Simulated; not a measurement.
# SnO2: results and run times by method

SnO2 has 3 atoms, and is taken here as neutral and with spin multiplicity 5, which need not be its ground state. A run at the CCSD(T)/def2-TZVPP level (112 basis functions) finished in 12 s, on 2 threads of an Arm Neoverse V2, building on an earlier run. Every run below took under a minute.

Neighbour distances: Sn–O 2.10 Å. Single points, computed with an electronic-structure code. Settings: unrestricted; no search from other starts. Each one ran with 2 threads of an Arm Neoverse V2.

| Method | Basis | Energy (hartree) | Correlation energy (hartree) | Wall time | Notes |
| --- | --- | --- | --- | --- | --- |
| BLYP-D4 | def2-TZVP (112 functions) | −364.54378 | – | 5.5 s | core potential; started from an earlier run |
| PBE-D4 | def2-TZVP (112 functions) | −364.44101 | – | 5.5 s | core potential; started from an earlier run |
| r²SCAN-D4 | def2-TZVP (112 functions) | −364.60869 | – | 7.5 s | core potential; started from an earlier run |
| HF | STO-3G (37 functions) | −6110.86901 | – | 0.75 s |  |
| HSE06-D4 | def2-TZVP (112 functions) | −364.43292 | – | 4.5 s | core potential; started from an earlier run |
| r²SCAN0-D4 | def2-TZVP (112 functions) | −364.55499 | – | 9.0 s | core potential; started from an earlier run |
| ωB97M-V | def2-TZVP (112 functions) | −364.50080 | – | 20 s | core potential; started from an earlier run |
| B2PLYP | def2-TZVP (112 functions) | −364.28612 | – | 4.0 s | 6 frozen orbitals; core potential; started from an earlier run |
| MP2 | def2-TZVP (112 functions) | −363.64112 | −0.63714 | 1.5 s | 6 frozen orbitals; core potential; started from an earlier run |
| RPA@PBE | def2-TZVP (112 functions) | −363.96642 | −1.03944 | 5.5 s | 6 frozen orbitals; core potential; started from an earlier run |
| CCSD(T) | def2-TZVPP (112 functions) | −363.68601 | −0.68202 | 12 s | 6 frozen orbitals; core potential; started from an earlier run |

No ratio to PBE-D4/def2-TZVP is drawn for the higher levels, because of different settings or a start from an earlier run.

The CCSD(T)/def2-TZVPP run was launched with `dft run in.yaml --threads 2 --pin off --events-out ev --progress --plain --max-ram 4352MiB`.

Times are wall-clock times, each measured once on a host shared with other jobs, which makes it rough. The times of the program are those of a development build of December 2026. The results hold for the settings shown, and need not be converged.
